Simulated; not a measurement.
# Ga32SiAs31 at 2 levels of theory: results, times and hardware

The system is a supercell of composition Ga32SiAs31 with a charge of −2 per cell. A run at the HSE06 level (64 atoms, 1×1×1 shifted k mesh) finished in 88 s, on one NVIDIA GB200 GPU and 8 threads of an Arm Neoverse V2.

Cell: 64 atoms, edges of 11.320 Å, angles of 90°, 22.67 Å³ per atom. Single points with forces, populations and analysis of states, computed with an electronic-structure code. Settings: a 1×1×1 shifted k mesh; spin-polarised; symmetry off. Each one ran with one NVIDIA GB200 GPU and 8 threads of an Arm Neoverse V2.
- r²SCAN (plane waves to 500 eV with PAW): 8.9 s; gap 0.09 eV, largest force 0.035 eV/Å, net moment 0.98 μB
- HSE06 (plane waves to 420 eV with PAW): 88 s; largest force 0.036 eV/Å

No cost ratio is given, since the runs differ in settings. At one k point in this cell, the results of HSE06 may be off.

The HSE06 run was launched with `dft run in.yaml --threads 8 --pin off --max-ram 118750MiB --runs-dir r --events-out ev --progress --plain --backend cuda --devices 0, --max-vram 170GiB`.

Times are wall-clock times, each measured once on a shared host, where other jobs can slow it. Other jobs may have used the GPU too. The program was a development build of December 2026, and later builds may differ in speed. With spin, its times can include a search for a lower state. Gaps lie between the cell's highest filled and lowest empty level on the k mesh. Results belong to these settings; their convergence is not shown here.
